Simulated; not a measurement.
# TaNH3OCl3 at 2 levels of theory: results, times and hardware

TaNH3OCl3 has 9 atoms, and is taken here as neutral and with spin multiplicity 1. A geometry optimisation at the B3LYP/def2-SVP level (129 basis functions) took 4.4 min, on 2 threads of an Arm Neoverse N1.

Neighbour distances at the start include: Ta–Cl 2.47 Å, Ta–O 2.02 Å, Ta–N 2.16 Å, O–H 1.01 Å. Geometry optimisation, run with an electronic-structure code. Settings: def2-SVP (129 functions); core potential. B3LYP took 4.4 min on 2 threads of an Arm Neoverse N1. Result: energy −1569.21104 hartree, dipole 4.88 D.

Neighbour distances at the start include: Ta–Cl 2.47 Å, Ta–O 2.02 Å, Ta–N 2.16 Å, O–H 1.01 Å. Geometry optimisation, computed with an electronic-structure code. Settings: def2-SVP (129 functions); core potential. PBE-D4 took 24 s on 2 threads of an Intel Xeon 6975P-C (Granite Rapids). Result: energy −1568.49084 hartree, dipole 4.78 D.

The B3LYP run was launched with `dft run input.yaml --threads 2 --pin off --max-ram 3072MiB --backend cpu --events-out ev --progress --plain --runs-dir out`.

Each time is the wall time of a single run on a shared host, where other jobs can slow it. The times of the program are those of a development build of December 2026. Unless noted, its times include a search for a lower state from other starts. The results hold for the settings shown, and need not be converged.
